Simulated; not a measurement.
# ScSi2H7O3 at 2 levels of theory: results, times and hardware

ScSi2H7O3 has 13 atoms, and is taken here as neutral and with spin multiplicity 1. A run at the CCSD(T)/def2-SVP level (144 basis functions) took 42 s, on 2 threads of an Arm Neoverse V2. Every run below took under a minute.

Neighbour distances include: Sc–Si 2.82 Å, Sc–O 1.87 to 2.19 Å, Si–O 1.62 to 1.75 Å, Sc–H 1.83 Å. Single points, run with an electronic-structure code. Hardware for each run: 2 threads of an Arm Neoverse V2.
- MP2 (def2-TZVPP, 339 functions; 18 frozen orbitals): 14 s; energy −1567.97846 hartree, correlation energy −1.26367 hartree
- CCSD(T) (def2-SVP, 144 functions; 18 frozen orbitals): 42 s; energy −1567.17307 hartree, correlation energy −1.06113 hartree

No cost ratio is given, since the runs differ in settings.

The CCSD(T)/def2-SVP run was launched with `dft run input.yaml --threads 2 --pin off --max-ram 6090MiB --events-out events.jsonl --progress --plain --runs-dir runs`.

Each time is the wall time of a single run on a shared host, where other jobs can slow it. The times of the program are those of a development build of December 2026. Unless noted, its times include a search for a lower state from other starts. The results hold for the settings shown, and need not be converged.
